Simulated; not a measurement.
# The cost of calculations on C2H7NSi

C2H7NSi (SMILES C1C[SiH2]N1) has 11 atoms, and is taken here as neutral and with spin multiplicity 3, which need not be its ground state. A run at the HSE06-D3(BJ)-ATM/cc-pVTZ level (222 basis functions) took 6.5 s, on 2 threads of an Arm Neoverse V1. Every run below took under a minute.

Neighbour distances include: Si–N 1.71 Å, Si–C 1.88 Å, C–N 1.47 Å, C–C 1.55 Å. Single points, run with an electronic-structure code. Settings: unrestricted. Each one ran with 2 threads of an Arm Neoverse V1.
- RPBE (6-31++G**, 118 functions): 24 s; energy −424.45999 hartree
- HSE06-D3(BJ)-ATM (cc-pVTZ, 222 functions; no search from other starts): 6.5 s; energy −424.23917 hartree

No ratio is drawn from the two times, since the runs differ in settings.

The HSE06-D3(BJ)-ATM/cc-pVTZ run was launched with `dft run in.yaml --threads 2 --pin off --events-out ev --progress --plain --max-ram 4352MiB`.

Times are wall-clock times, each measured once on a shared host, where other jobs can slow it. The times of the program are those of a development build of December 2026. Unless noted, its times include a search for a lower state from other starts. The results hold for the settings shown, and need not be converged.
